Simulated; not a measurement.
# C2H2AlF: results and run times by method

C2H2AlF (SMILES [CH]=[CH][Al+][F]) has 6 atoms, and is taken here with a charge of +1 and with spin multiplicity 2. A run at the CCSD(T)/def2-SVP level (70 basis functions) needed 3.3 s, on 2 threads of an Intel Xeon Platinum 8375C (Ice Lake).

Neighbour distances: Al–F 1.65 Å, Al–C 2.20 Å, C–C 1.22 Å, C–H 1.07 to 1.08 Å. Single points, run with an electronic-structure code. Settings: unrestricted. Each run used 2 threads of an Intel Xeon Platinum 8375C (Ice Lake).
- PBE0 (def2-TZVPD, 175 functions; also forces): 4.8 s; energy −419.14390 hartree
- MP2 (def2-TZVPP, 163 functions; 8 frozen orbitals): 2.9 s; energy −418.65278 hartree, correlation energy −0.58737 hartree
- CCSD(T) (def2-SVP, 70 functions; 8 frozen orbitals): 3.3 s; energy −418.26296 hartree, correlation energy −0.50592 hartree

No ratio to PBE0/def2-TZVPD is drawn for MP2/def2-TZVPP or CCSD(T)/def2-SVP, since the runs differ in settings.

Another geometry was used too. Neighbour distances: Al–F 1.63 Å, Al–C 2.22 Å, C–C 1.23 Å, C–H 1.06 to 1.08 Å. Single point, run with an electronic-structure code. Settings: def2-SVP (70 functions); unrestricted; no search from other starts. r²SCAN-D4 took 1.1 s on 2 threads of an Intel Xeon Platinum 8375C (Ice Lake). Result: energy −419.01612 hartree.

The CCSD(T)/def2-SVP run was launched with `dft run input.yaml --threads 2 --pin off --max-ram 4350MiB --events-out events.jsonl --progress --plain --runs-dir runs`.

Each time is the wall time of a single run on a shared host, where other jobs can slow it. The program was a development build of December 2026, and later builds may differ in speed. Unless noted, its times include a search for a lower state from other starts. Results belong to these settings; their convergence is not shown here.
